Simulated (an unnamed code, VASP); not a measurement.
# How long does r²SCAN take for Cs2GeBr4?

The system is a crystal of composition Cs2GeBr4. A relaxation of cell and atoms at the r²SCAN+rVV10 level (7 atoms, 4×4×6 k mesh) needed 97 min in VASP, with 1 MPI rank on an AMD EPYC (Zen 5).

Starting cell: 7 atoms, space group P4/mmm, edges of 8.161, 8.161 and 4.552 Å, angles of 90°, 43.31 Å³ per atom. Relaxation of cell and atoms, run with VASP 6.6.1. Settings: plane waves to 550 eV with PAW (Br, Cs_sv, Ge_d); a 4×4×6 k mesh; no spin polarisation. r²SCAN+rVV10 took 97 min with 1 MPI rank on an AMD EPYC (Zen 5). Result: relaxed volume 43.52 Å³/atom, gap 0.80 eV.

The time of r²SCAN+rVV10 includes a first relaxation with PBE, which took 38 min.

Starting cell: 7 atoms, space group P1, edges of 8.056, 8.205 and 4.607 Å, angles of 90.8°, 90.4° and 90.6°, 43.49 Å³ per atom. Relaxation of cell and atoms, computed with the unnamed code. Settings: plane waves to 420 eV with PAW; a 2×2×4 k mesh; no spin polarisation; PBEsol. Result: relaxed volume 48.22 Å³/atom, gap 3.18 eV.

Each step of the r²SCAN+rVV10 run was launched with `mpirun -np 1 vasp_std > vasp.out`.

Times are wall-clock times, each measured once on a shared host, where other jobs can slow it. The unnamed code was a development build of December 2026. Gaps are read on the k mesh, which can miss the band edges. Results belong to these settings; their convergence is not shown here.
